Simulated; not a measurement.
# The cost of calculations on Ga3BiP2

The system is a crystal of composition Ga3BiP2. A run at the HSE06 level (6 atoms, 4×4×4 k mesh) finished in 62 s, on 4 threads of an Arm Neoverse V2.

Cell: 6 atoms, space group I-4m2, edges of 9.123 Å, angles of 154.4°, 154.4° and 36.6°, 23.68 Å³ per atom. Single points with forces and stress, computed with an electronic-structure code. Settings: no spin polarisation. Each one ran with 4 threads of an Arm Neoverse V2.
- r²SCAN (plane waves to 500 eV with PAW; 6×6×6 mesh): 9.1 s; gap 0.13 eV, pressure −0.1 GPa, largest force 0.010 eV/Å
- HSE06 (plane waves to 420 eV with PAW; 4×4×4 mesh): 62 s; gap 0.48 eV, pressure 0.3 GPa, largest force 0.076 eV/Å

No cost ratio is given, since the runs differ in settings.

The HSE06 run was launched with `dft run input.yaml --threads 4 --pin off --max-ram 4608MiB --backend cpu --events-out ev --progress --plain --runs-dir out`.

Times are wall-clock times, each measured once on a shared host, where other jobs can slow it. The program was a development build of December 2026, and later builds may differ in speed. Gaps are read on the k mesh, which can miss the band edges. The results hold for the settings shown, and need not be converged.
